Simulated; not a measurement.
Sc3Tl: results and run times by method

The system is a crystal of composition Sc3Tl. A relaxation of cell and atoms at the r²SCAN level (8 atoms, 9×9×8 k mesh) finished in 4.1 min, on 4 threads of an Arm Neoverse V1. Every run below took under ten minutes.

Starting cell: 8 atoms, space group P6_3/mmc, edges of 6.391, 6.391 and 5.239 Å, angles of 90°, 90° and 120°, 23.17 Å³ per atom. Relaxations of cell and atoms, run with an electronic-structure code. Further output: populations. Settings: spin-polarised.

Method  Basis        k mesh  Relaxed volume (Å³/atom)  Gap (eV)  Net moment (μB)  Wall time  Hardware
PBE     PAW, 420 eV  6×6×8   23.40                     none      3.25             9.3 min    1 thread, Intel Xeon at 2.5 GHz (Skylake/Cascade Lake)
r²SCAN  PAW, 500 eV  9×9×8   23.09                     none      3.86             4.1 min    4 threads, Arm Neoverse V1

No ratio is drawn from the two times, since the runs differ in hardware and settings.

The r²SCAN run was launched with:
    dft run input.yaml --threads 4 --pin off --max-ram 8192MiB --backend cpu --events-out ev --progress --plain --runs-dir out

Each time is the wall time of a single run on a shared host, where other jobs can slow it. The program was a development build of December 2026, and later builds may differ in speed. With spin, its times can include a search for a lower state. Some runs may not have reached the lowest state. Results belong to these settings; their convergence is not shown here.
